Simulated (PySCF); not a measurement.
# What B97-D and CAM-B3LYP cost for C2H11ClF2Si5

C2H11ClF2Si5 (SMILES C[Si]1(F)[SiH]([SiH3])[Si](C)(F)[SiH]1Cl) has 21 atoms, and is taken here as neutral and with spin multiplicity 1. An NMR calculation at the CAM-B3LYP/6-31G* level (186 basis functions) needed 2.9 min in PySCF, on 1 thread of an AMD EPYC. Every run below took under five minutes.

Neighbour distances include: Si–Cl 2.06 Å, Si–Si 2.32 to 2.39 Å, Si–F 1.64 Å, Si–C 1.90 Å. NMR calculation, computed with PySCF 2.14.0 (with in-house routines). Settings: 6-31G* (186 functions); density fitting. CAM-B3LYP took 2.9 min on 1 thread of an AMD EPYC. Result: mean C shielding 190.6 ppm, mean H shielding 30.20 ppm, HOMO–LUMO gap 7.12 eV.

Another geometry was used too. Neighbour distances include: Si–Cl 2.02 Å, Si–Si 2.31 to 2.41 Å, Si–F 1.61 Å, Si–C 1.93 Å. NMR calculation, computed with PySCF 2.14.0 (with in-house routines). Settings: 6-31G* (186 functions); density fitting. B97-D took 3.1 min on 1 thread of an AMD EPYC. Result: mean C shielding 183.3 ppm, mean H shielding 30.16 ppm, HOMO–LUMO gap 3.39 eV.

Each time is the wall time of a single run on a shared host, where other jobs can slow it. Results belong to these settings; their convergence is not shown here.
